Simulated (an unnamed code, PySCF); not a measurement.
# What PBE cost for C2H6Cl3GaO

C2H6Cl3GaO has 13 atoms, and is taken here as neutral and with spin multiplicity 1.

Neighbour distances: Ga–Cl 2.15 to 2.16 Å, Ga–O 2.04 Å, C–O 1.43 Å, C–H 1.10 Å. Single points, run with the unnamed code. Each one ran with 8 threads of an Arm Neoverse V1.

| Method | Basis | Energy (hartree) | Dipole (D) | Wall time | Notes |
| --- | --- | --- | --- | --- | --- |
| LDA | def2-TZVPP | −3452.00877 | 5.43 | 4.9 s | also forces |
| PBE-D4 | def2-TZVPP | −3459.74668 | 5.42 | 6.6 s | also forces |
| B97M-V | def2-TZVPP | −3460.04188 | 5.48 | 19 s | also forces |
| r²SCAN-D4 | def2-TZVPP | −3460.60755 | 5.59 | 10 s | also forces |
| B3LYP-D4 | def2-TZVPP | −3460.90709 | 5.59 | 14 s | also forces |
| PBE0-D4 | def2-TZVPP | −3459.91477 | 5.60 | 15 s | also forces |
| ωB97M-V | def2-TZVPP | −3460.55200 | 5.61 | 26 s | also forces |
| B2PLYP | def2-TZVPP | −3459.91086 | – | 15 s |  |
| MP2 | def2-TZVPP | −3457.51780 | – | 12 s |  |
| CCSD(T) | def2-SVP (131 functions) | −3456.41146 | – | 31 s |  |

With matching settings and hardware, r²SCAN-D4/def2-TZVPP took about 1.6 times as long as PBE-D4/def2-TZVPP, and ωB97M-V/def2-TZVPP about 3.9 times. No ratio to PBE-D4/def2-TZVPP is drawn for B2PLYP/def2-TZVPP, MP2/def2-TZVPP or CCSD(T)/def2-SVP, since the runs differ in settings.

Neighbour distances: Ga–Cl 2.15 to 2.16 Å, Ga–O 2.04 Å, C–O 1.43 Å, C–H 1.10 Å. Single points, run with PySCF 2.14.0. Settings: def2-TZVPP (351 functions); density fitting. Hardware for each run: 4 threads of an Intel Xeon Platinum 8375C (Ice Lake).

| Method | Energy (hartree) | HOMO–LUMO gap (eV) | Dipole (D) | Notes |
| --- | --- | --- | --- | --- |
| PBE-D4 | −3459.74686 | 5.57 | 5.42 |  |
| r²SCAN-D4 | −3460.60784 | 6.27 | 5.60 |  |
| B3LYP-D4 | −3460.90723 | 7.41 | 5.59 |  |
| PBE-QIDH | −3459.22046 | – | – | 32 frozen orbitals |

The PBE-QIDH/def2-TZVPP run was launched with `python input.py`.

Times are wall-clock times, each measured once on a host shared with other jobs, which makes it rough. The times of the unnamed code are those of a development build of December 2026. Unless noted, its times include a search for a lower state from other starts. The results hold for the settings shown, and need not be converged.
